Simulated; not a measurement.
# What PBEsol and r²SCAN cost for LaYH6

The system is a crystal of composition LaYH6. A relaxation of cell and atoms at the r²SCAN+rVV10 level (8 atoms, 6×6×6 k mesh) finished in 38 s, on 4 threads of an Arm Neoverse V2. Every run below took under a minute.

Starting cell: 8 atoms, space group R-3, edges of 6.594 Å, angles of 41.3°, 14.09 Å³ per atom. Relaxation of cell and atoms, run with an electronic-structure code. Further output: fields on a grid. Settings: plane waves to 500 eV with PAW; a 6×6×6 k mesh; no spin polarisation. r²SCAN+rVV10 took 38 s on 4 threads of an Arm Neoverse V2. Result: relaxed volume 15.16 Å³/atom, gap 0.89 eV.

Starting cell: 8 atoms, space group P1, edges of 6.551, 6.490 and 6.673 Å, angles of 40.8°, 40.3° and 40.8°, 13.56 Å³ per atom. Relaxation of cell and atoms, computed with an electronic-structure code. Settings: plane waves to 420 eV with PAW; a 4×4×4 k mesh; no spin polarisation. PBEsol took 37 s on 4 threads of an Arm Neoverse V2. Result: relaxed volume 9.48 Å³/atom, gap 0.42 eV.

The r²SCAN+rVV10 run was launched with `dft run input.yaml --threads 4 --pin off --max-ram 4608MiB --backend cpu --events-out ev --progress --plain --runs-dir out`.

Each time is the wall time of a single run on a shared host, where other jobs can slow it. The times of the program are those of a development build of December 2026. Gaps are read on the k mesh, which can miss the band edges. Results belong to these settings; their convergence is not shown here.
